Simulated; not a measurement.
How long does CCSD(T) take for CH3GeInO?

CH3GeInO has 7 atoms, and is taken here as neutral and with spin multiplicity 1. A run at the CCSD(T)/def2-SVP level (101 basis functions) needed 11 s, on 2 threads of an Arm Neoverse V1. Every run below took under a minute.

Neighbour distances include: In–O 2.05 Å, Ge–O 1.74 Å, Ge–C 1.77 Å, Ge–H 1.53 Å. Single points, computed with an electronic-structure code. Settings: core potential. Each one ran with 2 threads of an Arm Neoverse V1.

Method   Basis                       Energy (hartree)  Correlation energy (hartree)  HOMO–LUMO gap (eV)  Dipole (D)  Wall time  Notes
PBE0     def2-TZVPD (214 functions)  −2381.93892       –                             3.95                3.36        9.6 s      also forces
MP2      def2-TZVPP (202 functions)  −2380.03686       −0.92754                      –                   –           6.6 s      15 frozen orbitals
CCSD(T)  def2-SVP (101 functions)    −2379.36021       −0.66244                      –                   –           11 s       15 frozen orbitals

No ratio to PBE0/def2-TZVPD is drawn for MP2/def2-TZVPP or CCSD(T)/def2-SVP, since the runs differ in settings.

The CCSD(T)/def2-SVP run was launched with:
    dft run input.yaml --threads 2 --pin off --max-ram 4350MiB --events-out events.jsonl --progress --plain --runs-dir runs

Each time is the wall time of a single run on a host shared with other jobs, which makes it rough. The program was a development build of December 2026, and later builds may differ in speed. Unless noted, its times include a search for a lower state from other starts. Results belong to these settings; their convergence is not shown here.
